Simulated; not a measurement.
# The cost of calculations on C4H6Cl2

C4H6Cl2 (SMILES C=C(Cl)CCCl) has 12 atoms, and is taken here as neutral and with spin multiplicity 1. A run at the CCSD(T)/def2-SVP level (122 basis functions) took 19 s, on 2 threads of an Intel Xeon Platinum 8259CL (Cascade Lake). Every run below took under a minute.

Neighbour distances: C–Cl 1.76 to 1.81 Å, C–C 1.33 to 1.53 Å, C–H 1.09 to 1.10 Å. Single points, run with an electronic-structure code. Hardware for each run: 2 threads of an Intel Xeon Platinum 8259CL (Cascade Lake).

| Method | Basis | Energy (hartree) | Correlation energy (hartree) | Wall time | Notes |
| --- | --- | --- | --- | --- | --- |
| MP2 | def2-TZVPP (292 functions) | −1075.07246 | −1.04576 | 17 s | 14 frozen orbitals |
| CCSD(T) | def2-SVP (122 functions) | −1074.44698 | −0.90985 | 19 s | 14 frozen orbitals |

No ratio is drawn from the two times, since the runs differ in settings.

Another geometry was used too. Neighbour distances: C–Cl 1.74 to 1.78 Å, C–C 1.32 to 1.53 Å, C–H 1.08 to 1.09 Å. Single point, run with an electronic-structure code. Settings: def2-SVP (122 functions); no search from other starts. r²SCAN-D4 took 2.9 s on 2 threads of an Intel Xeon Platinum 8259CL (Cascade Lake). Result: energy −1075.85944 hartree.

The CCSD(T)/def2-SVP run was launched with `dft run input.yaml --threads 2 --pin off --max-ram 4350MiB --events-out events.jsonl --progress --plain --runs-dir runs`.

Times are wall-clock times, each measured once on a host shared with other jobs, which makes it rough. The times of the program are those of a development build of December 2026. Unless noted, its times include a search for a lower state from other starts. Results belong to these settings; their convergence is not shown here.
